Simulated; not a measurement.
# What HF and r²SCAN cost for Si2H4OClF

Si2H4OClF has 9 atoms, and is taken here as neutral and with spin multiplicity 1. A run at the r²SCAN-D4/def2-SVP level (102 basis functions) needed 2.2 s, on 2 threads of an Arm Neoverse V2. Every run below took under ten seconds.

Neighbour distances include: Si–Cl 2.05 Å, Si–F 1.63 Å, Si–O 1.65 Å, Si–H 1.45 to 1.46 Å. No bond of normal length joins SiClF and SiH4O, which come within 2.40 Å. Single points, computed with an electronic-structure code. Hardware for each run: 2 threads of an Arm Neoverse V2.
- r²SCAN-D4 (def2-SVP, 102 functions; no search from other starts): 2.2 s; energy −1216.13220 hartree, HOMO–LUMO gap 4.39 eV
- HF (STO-3G, 41 functions): 0.18 s; energy −1200.06167 hartree

No ratio is drawn from the two times, since the runs differ in settings.

The r²SCAN-D4/def2-SVP run was launched with `dft run input.yaml --threads 2 --pin off --max-ram 4350MiB --events-out events.jsonl --progress --plain --runs-dir runs`.

Times are wall-clock times, each measured once on a shared host, where other jobs can slow it. The times of the program are those of a development build of December 2026. Unless noted, its times include a search for a lower state from other starts. The results hold for the settings shown, and need not be converged.
